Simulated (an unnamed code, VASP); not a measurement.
# Timings for Mo2C: PBEsol, HSE06 and more

The system is a crystal of composition Mo2C. A run at the HSE06 level (12 atoms, 4×4×4 k mesh) took 73 s in the unnamed code, on 8 threads of an AMD EPYC 7R43 (Zen 3).

Cell: 12 atoms, space group Pbcn, edges of 4.708, 6.006 and 5.177 Å, angles of 90°, 12.20 Å³ per atom. Single points with forces and stress, run with the unnamed code. Settings: no spin polarisation.
- PBEsol (plane waves to 420 eV with PAW (an earlier set); 12×10×10 mesh): 15 s on 8 threads of an Intel Xeon 6975P-C (Granite Rapids); no gap, pressure 0.0 GPa, largest force 0.005 eV/Å
- r²SCAN (plane waves to 500 eV with PAW (an earlier set); 8×6×8 mesh): 12 s on 8 threads of an Intel Xeon 6975P-C (Granite Rapids); no gap, pressure 5.7 GPa, largest force 0.065 eV/Å
- HSE06 (plane waves to 420 eV with PAW (an earlier set); 4×4×4 mesh): 73 s on 8 threads of an AMD EPYC 7R43 (Zen 3); no gap, pressure −1.1 GPa, largest force 0.147 eV/Å

No ratio to PBEsol is drawn for r²SCAN or HSE06, since the runs differ in hardware or settings.

Starting cell: 12 atoms, space group Pbcn, edges of 4.735, 6.025 and 5.210 Å, angles of 90°, 12.39 Å³ per atom. Relaxations of cell and atoms, computed with VASP 6.6.1. Settings: plane waves to 600 eV with PAW (C, Mo_sv); an 8×6×8 k mesh; no spin polarisation. Each run used 4 MPI ranks on an AMD EPYC 7R13 (Zen 3).
- PBEsol: relaxed volume 12.21 Å³/atom, no gap
- r²SCAN: relaxed volume 12.45 Å³/atom, no gap

The cell relaxes to 12.45 Å³ per atom with r²SCAN, against 12.21 with PBEsol.

The HSE06 run was launched with `dft run input.yaml --threads 8 --pin off --max-ram 22528MiB --backend cpu --events-out ev --progress --plain --runs-dir out`.

Times are wall-clock times, each measured once on a host shared with other jobs, which makes it rough. The times of the unnamed code are those of a development build of December 2026. Results belong to these settings; their convergence is not shown here.
